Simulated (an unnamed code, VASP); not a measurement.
# The cost of calculations on TiNF

The system is a crystal of composition TiNF. A relaxation of cell and atoms at the r²SCAN+rVV10 level (6 atoms, 12×12×4 k mesh) took 34 min in VASP, with 1 MPI rank on an Intel Xeon.

Starting cell: 6 atoms, space group P6_3/mmc, edges of 3.512, 3.512 and 5.158 Å, angles of 90°, 90° and 120°, 9.18 Å³ per atom. Relaxation of cell and atoms, run with VASP 6.6.1. Settings: plane waves to 660 eV with PAW (F, N, Ti_sv); a 12×12×4 k mesh; no spin polarisation. r²SCAN+rVV10 took 34 min with 1 MPI rank on an Intel Xeon. Result: relaxed volume 9.26 Å³/atom, no gap.

The time of r²SCAN+rVV10 includes a first relaxation with PBE, which took 7.5 min.

Starting cell: 6 atoms, space group P6_3/mmc, edges of 3.625, 3.625 and 8.397 Å, angles of 90°, 90° and 120°, 15.92 Å³ per atom. Relaxation of cell and atoms, run with the unnamed code. Further output: fields on a grid. Settings: plane waves to 420 eV with PAW; a 6×6×4 k mesh; no spin polarisation; PBEsol. Result: relaxed volume 9.18 Å³/atom, no gap.

Each step of the r²SCAN+rVV10 run was launched with `mpirun -np 1 vasp_std > vasp.out`.

Times are wall-clock times, each measured once on a shared host, where other jobs can slow it. The unnamed code was a development build of December 2026. Results belong to these settings; their convergence is not shown here.
